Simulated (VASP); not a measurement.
# The cost of calculations on BaSrCeTiO6

The system is a periodic cell of composition BaSrCeTiO6. A run at the r²SCAN level (20 atoms, 4×4×3 k mesh) needed 74 min in VASP, with 2 MPI ranks on an AMD EPYC 7R13 (Zen 3).

Cell: 20 atoms, space group P-1, edges of 5.897, 5.914 and 8.321 Å, angles of 89.7°, 89.7° and 89.9°, 14.51 Å³ per atom. Single points with forces, stress and field gradients, run with VASP 6.6.1. Settings: plane waves to 520 eV with PAW (Ba_sv, Ce, O, Sr_sv, Ti_sv); a 4×4×3 k mesh; no spin polarisation.
- PBE: 73 min with 1 MPI rank on an AMD EPYC 7R43 (Zen 3); gap 2.17 eV, pressure 2.8 GPa, largest force 0.084 eV/Å
- r²SCAN: 74 min with 2 MPI ranks on an AMD EPYC 7R13 (Zen 3); gap 2.44 eV, pressure 0.1 GPa, largest force 0.030 eV/Å

No ratio is drawn from the two times, since the runs differ in hardware and settings. From PBE to r²SCAN the gap goes from 2.17 to 2.44 eV. The time of r²SCAN includes a first step with PBE, which took 36 min. A busy host probably lengthened the run of r²SCAN.

Each step of the r²SCAN run was launched with `mpirun -np 2 vasp_std > vasp.out`.

Times are wall-clock times, each measured once on a host shared with other jobs, which makes it rough. Gaps are read on the k mesh, which can miss the band edges. Results belong to these settings; their convergence is not shown here.
